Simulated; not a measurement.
# The cost of calculations on BNH3F

BNH3F has 6 atoms, and is taken here as neutral and with spin multiplicity 1. A run at the CCSD(T)/def2-TZVPP level (135 basis functions) took 8.0 s, on 2 threads of an Intel Xeon Platinum 8259CL (Cascade Lake).

Neighbour distances: B–N 1.24 Å, F–H 0.94 Å, N–H 0.99 Å, B–H 1.17 Å. No bond of normal length joins BNH2 and HF, which come within 1.89 Å. Single points, run with an electronic-structure code. Each run used 2 threads of an Intel Xeon Platinum 8259CL (Cascade Lake).

| Method | Basis | Energy (hartree) | Correlation energy (hartree) | HOMO–LUMO gap (eV) | Wall time | Notes |
| --- | --- | --- | --- | --- | --- | --- |
| LDA | def2-TZVPP (135 functions) | −179.94286 | – | – | 0.60 s |  |
| PBE-D4 | def2-TZVPP (135 functions) | −181.12906 | – | – | 1.0 s |  |
| B97M-V | def2-TZVPP (135 functions) | −181.29228 | – | – | 3.3 s |  |
| r²SCAN-D4 | def2-TZVPP (135 functions) | −181.23956 | – | – | 1.6 s |  |
| HF | STO-3G (18 functions) | −177.82610 | – | – | 0.10 s |  |
| B3LYP-D4 | def2-TZVPP (135 functions) | −181.34861 | – | – | 1.5 s |  |
| PBE0-D4 | def2-TZVPP (135 functions) | −181.13421 | – | 9.21 | 1.1 s |  |
| ωB97M-V | def2-TZVPP (135 functions) | −181.27167 | – | – | 3.8 s |  |
| PBE-QIDH | def2-TZVPP (135 functions) | −181.11005 | – | – | 2.1 s | 3 frozen orbitals |
| MP2 | def2-QZVPP (261 functions) | −181.03318 | −0.62410 | – | 5.5 s | 3 frozen orbitals |
| RPA@PBE | def2-TZVPP (135 functions) | −181.27329 | −0.90030 | – | 2.1 s | 3 frozen orbitals |
| CCSD(T) | def2-TZVPP (135 functions) | −181.01117 | −0.61081 | – | 8.0 s | 3 frozen orbitals |

With matching settings and hardware, PBE-QIDH/def2-TZVPP took about 2.1 times as long as PBE-D4/def2-TZVPP, RPA@PBE/def2-TZVPP about 2.1 times and CCSD(T)/def2-TZVPP about 8.0 times. No ratio to PBE-D4/def2-TZVPP is drawn for MP2/def2-QZVPP, since the runs differ in settings.

The CCSD(T)/def2-TZVPP run was launched with `dft run in.yaml --threads 2 --pin off --events-out ev --progress --plain --max-ram 4352MiB`.

Each time is the wall time of a single run on a shared host, where other jobs can slow it. The program was a development build of December 2026, and later builds may differ in speed. Unless noted, its times include a search for a lower state from other starts. Results belong to these settings; their convergence is not shown here.
